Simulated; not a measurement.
# The cost of calculations on C6H5NO

C6H5NO (SMILES C#CCC(O)=CC#N) has 13 atoms, and is taken here as neutral and with spin multiplicity 1. A run at the CCSD(T)/def2-SVP level (137 basis functions) needed 16 s, on 2 threads of an Intel Xeon 6975P-C (Granite Rapids).

Neighbour distances include: C–O 1.34 Å, C–N 1.18 Å, C–C 1.22 to 1.53 Å, O–H 0.99 Å. Single points, run with an electronic-structure code. Each run used 2 threads of an Intel Xeon 6975P-C (Granite Rapids).
- MP2 (def2-TZVPP, 318 functions; 8 frozen orbitals): 9.3 s; energy −360.83008 hartree, correlation energy −1.36134 hartree
- CCSD(T) (def2-SVP, 137 functions; 8 frozen orbitals): 16 s; energy −360.25686 hartree, correlation energy −1.20198 hartree

No cost ratio is given, since the runs differ in settings.

Another geometry was used too. Neighbour distances include: C–O 1.35 Å, C–N 1.15 Å, C–C 1.20 to 1.50 Å, O–H 0.97 Å. Single point, computed with an electronic-structure code. Settings: def2-SVP (137 functions); no search from other starts. r²SCAN-D4 took 1.6 s on 2 threads of an Intel Xeon 6975P-C (Granite Rapids). Result: energy −361.04264 hartree, HOMO–LUMO gap 4.74 eV.

The CCSD(T)/def2-SVP run was launched with `dft run input.yaml --threads 2 --pin off --max-ram 5220MiB --events-out events.jsonl --progress --plain --runs-dir runs`.

Each time is the wall time of a single run on a host shared with other jobs, which makes it rough. The times of the program are those of a development build of December 2026. Unless noted, its times include a search for a lower state from other starts. Results belong to these settings; their convergence is not shown here.
